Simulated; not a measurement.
# The cost of calculations on C3H7BO

C3H7BO (SMILES BCC(C)=O) has 12 atoms, and is taken here as neutral and with spin multiplicity 3, which need not be its ground state. A run at the CCSD(T)/def2-SVP level (105 basis functions) finished in 4.4 min, on 1 thread of an Arm Neoverse V2. Every run below took under five minutes.

Neighbour distances include: C–O 1.21 Å, C–C 1.50 to 1.51 Å, B–C 1.56 Å, C–H 1.09 to 1.11 Å. Single points, computed with an electronic-structure code. Settings: def2-SVP (105 functions); unrestricted. Hardware for each run: 1 thread of an Arm Neoverse V2.

| Method | Energy (hartree) | Correlation energy (hartree) | Wall time | Notes |
| --- | --- | --- | --- | --- |
| BLYP | −218.17726 | – | 33 s |  |
| PBE | −217.98955 | – | 34 s |  |
| r²SCAN | −218.14409 | – | 43 s |  |
| HF | −216.92694 | – | 11 s |  |
| B3LYP | −218.27934 | – | 25 s |  |
| BHLYP | −218.14852 | – | 24 s |  |
| PBE0 | −218.01136 | – | 25 s |  |
| MP2 | −217.54928 | −0.62234 | 10 s | 5 frozen orbitals |
| CCSD(T) | −217.63753 | −0.71058 | 4.4 min | 5 frozen orbitals |

No ratio to PBE is drawn for the higher levels, because of different settings or searches for a lower state. MP2 gives 88 % of the correlation energy of CCSD(T).

The CCSD(T) run was launched with `dft run input.yaml --threads 1 --pin off --max-ram 2610MiB --events-out events.jsonl --progress --plain --runs-dir runs`.

Times are wall-clock times, each measured once on a shared host, where other jobs can slow it. The times of the program are those of a development build of December 2026. Unless noted, its times include a search for a lower state from other starts. Results belong to these settings; their convergence is not shown here.
